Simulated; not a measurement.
What PBE and r²SCAN cost for Mg4VN4

The system is a periodic cell of composition Mg4VN4. A run at the r²SCAN level (18 atoms, 7×7×5 k mesh) needed 22 min, on 2 threads of an Intel Xeon at 2.5 GHz (Skylake/Cascade Lake).

Cell: 18 atoms, space group P-1, edges of 5.401, 5.402 and 8.222 Å, angles of 71.6°, 84.4° and 69.5°, 11.85 Å³ per atom. Single points with forces, stress, populations and field gradients, computed with an electronic-structure code. Settings: spin-polarised. Each run used 2 threads of an Intel Xeon at 2.5 GHz (Skylake/Cascade Lake).

Method  Basis        k mesh  Gap (eV)  Pressure (GPa)  Largest force (eV/Å)  Net moment (μB)  Wall time  Notes
PBE     PAW, 420 eV  6×6×4   none      −0.7            0.234                 0.55             12 min     also fields on a grid
r²SCAN  PAW, 500 eV  7×7×5   none      −3.5            0.246                 1.88             22 min

No cost ratio is given, since the runs differ in settings.

The r²SCAN run was launched with:
    dft run input.yaml --threads 2 --pin off --max-ram 5120MiB --backend cpu --events-out ev --progress --plain --runs-dir out

Each time is the wall time of a single run on a shared host, where other jobs can slow it. The program was a development build of December 2026, and later builds may differ in speed. With spin, its times can include a search for a lower state. The results hold for the settings shown, and need not be converged.
